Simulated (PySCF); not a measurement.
# The cost of calculations on C3H9CeN6

C3H9CeN6 has 19 atoms, and is taken here as neutral and with spin multiplicity 1. A run at the B3LYP level (204 basis functions) took 19 s in PySCF, on 4 threads of an Arm Neoverse V1, building on an earlier run. Every run below took under a minute.

Neighbour distances include: Ce–N 2.53 Å, Ce–C 2.93 Å, C–N 1.33 Å, N–H 1.01 Å. Single points with forces, run with PySCF 2.14.0. Settings: Ce lcecp-1-SVP with ECP47, N def2-SVP, C def2-SVP, H def2-SVP (204 functions); density fitting; one f electron in the core, outside the multiplicity; started from an earlier run. Each run used 4 threads of an Arm Neoverse V1.

| Method | Energy (hartree) | HOMO–LUMO gap (eV) | Wall time |
| --- | --- | --- | --- |
| PBE | −479.83081 | 4.05 | 18 s |
| B3LYP | −480.35369 | 5.69 | 19 s |
| PBE0 | −479.82645 | 6.17 | 19 s |
| TPSSh | −480.36452 | 5.09 | 29 s |

No ratio to PBE is drawn for B3LYP, PBE0 or TPSSh, because of a start from an earlier run.

The B3LYP run was launched with `OMP_NUM_THREADS=4 python run.py`.

Each time is the wall time of a single run on a host shared with other jobs, which makes it rough. The results hold for the settings shown, and need not be converged.
